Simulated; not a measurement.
Timings for NaAs: PBE, full CI and more

NaAs has 2 atoms, and is taken here with a charge of +1 and with spin multiplicity 4, which need not be its ground state. A run at the full CI/cc-pVTZ level (77 basis functions) took 10 min, on 1 thread of an Arm Neoverse V1.

Neighbour distances: Na–As 3.15 Å. The geometry need not be a minimum. Single points, computed with an electronic-structure code. Each one ran with 1 thread of an Arm Neoverse V1.

Method         Basis                       Energy (hartree)  Correlation energy (hartree)  Wall time  Notes
PBE            cc-pVTZ (77 functions)      −2397.49353       –                             2.9 s      unrestricted
r²SCAN         cc-pVTZ (77 functions)      −2397.91306       –                             7.0 s      unrestricted
HF             cc-pVTZ (77 functions)      −2395.92169       –                             0.87 s     unrestricted
B3LYP          cc-pVTZ (77 functions)      −2398.00030       –                             3.6 s      unrestricted
PBE0           cc-pVTZ (77 functions)      −2397.57894       –                             3.7 s      unrestricted
ωB97M-V        cc-pVTZ (77 functions)      −2397.81531       –                             16 s       unrestricted
B2PLYP         cc-pVTZ (77 functions)      −2397.42539       –                             4.6 s      19 frozen orbitals; unrestricted
MP2            aug-cc-pVDZ (63 functions)  −2395.92384       −0.07750                      1.4 s      10 frozen orbitals; restricted open-shell
RPA@PBE        cc-pVTZ (77 functions)      −2396.05513       −0.15012                      3.4 s      19 frozen orbitals; unrestricted
MRCISD+Q(5,5)  cc-pVTZ (77 functions)      −2396.01034       –                             3.2 s      frozen core; restricted open-shell
CCSD(T)        cc-pVTZ (77 functions)      −2396.01059       −0.08890                      1.6 s      19 frozen orbitals; unrestricted
CCSDT(Q)       cc-pVTZ (77 functions)      −2396.01126       −0.08957                      19 s       19 frozen orbitals; unrestricted
full CI        cc-pVTZ (77 functions)      −2396.01059       –                             10 min     19 frozen orbitals; restricted open-shell

No ratio to PBE/cc-pVTZ is drawn for the higher levels, because of different settings or searches for a lower state. CCSDT(Q)/cc-pVTZ lies 0.67 millihartree below CCSD(T)/cc-pVTZ.

The full CI/cc-pVTZ run was launched with:
    dft run in.yaml --threads 1 --pin off --events-out ev --progress --plain --max-ram 2393MiB

Times are wall-clock times, each measured once on a shared host, where other jobs can slow it. The times of the program are those of a development build of December 2026. Unless noted, its times include a search for a lower state from other starts. Results belong to these settings; their convergence is not shown here.
